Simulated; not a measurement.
# How long does CCSD(T) take for CH4Se2?

CH4Se2 (SMILES [SeH]C[SeH]) has 7 atoms, and is taken here as neutral and with spin multiplicity 1. A run at the CCSD(T)/def2-TZVP level (151 basis functions) took 50 s, on 2 threads of an Arm Neoverse V1. Every run below took under a minute.

Neighbour distances: C–Se 1.94 to 1.95 Å, Se–H 1.47 to 1.48 Å, C–H 1.10 Å. Single points, computed with an electronic-structure code. Hardware for each run: 2 threads of an Arm Neoverse V1.
- PBE0 (def2-TZVPD, 187 functions; also forces): 7.2 s; energy −4843.00427 hartree, HOMO–LUMO gap 5.93 eV, dipole 1.51 D
- CCSD(T) (def2-TZVP, 151 functions; 19 frozen orbitals): 50 s; energy −4840.65300 hartree, correlation energy −0.77053 hartree

No ratio is drawn from the two times, since the runs differ in settings.

Another geometry was used too. Neighbour distances: C–Se 1.97 Å, Se–H 1.44 to 1.45 Å, C–H 1.09 Å. Single point, computed with an electronic-structure code. Settings: def2-SVP (98 functions); no search from other starts. r²SCAN-D4 took 1.9 s on 2 threads of an Arm Neoverse V1. Result: energy −4842.95215 hartree.

The CCSD(T)/def2-TZVP run was launched with `dft run input.yaml --threads 2 --pin off --max-ram 4350MiB --events-out events.jsonl --progress --plain --runs-dir runs`.

Times are wall-clock times, each measured once on a host shared with other jobs, which makes it rough. The program was a development build of December 2026, and later builds may differ in speed. Unless noted, its times include a search for a lower state from other starts. The results hold for the settings shown, and need not be converged.
